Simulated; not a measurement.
# Timings for CH5GeLi: HF and r²SCAN

CH5GeLi has 8 atoms, and is taken here as neutral and with spin multiplicity 1. A run at the r²SCAN-D4/def2-SVP level (80 basis functions) took 4.2 s, on 1 thread of an Arm Neoverse V1.

Neighbour distances include: Ge–C 1.81 Å, Li–Ge 2.74 Å, Li–C 2.19 Å, C–H 1.09 Å. No bond of normal length joins CH3GeLi, H and H, which come within 0.81 Å. Single points, computed with an electronic-structure code. Hardware for each run: 1 thread of an Arm Neoverse V1.
- r²SCAN-D4 (def2-SVP, 80 functions; no search from other starts): 4.2 s; energy −2125.14951 hartree
- HF (STO-3G, 33 functions): 0.22 s; energy −2099.24959 hartree

No cost ratio is given, since the runs differ in settings.

The r²SCAN-D4/def2-SVP run was launched with `dft run input.yaml --threads 1 --pin off --max-ram 2610MiB --events-out events.jsonl --progress --plain --runs-dir runs`.

Times are wall-clock times, each measured once on a host shared with other jobs, which makes it rough. The times of the program are those of a development build of December 2026. Unless noted, its times include a search for a lower state from other starts. Results belong to these settings; their convergence is not shown here.
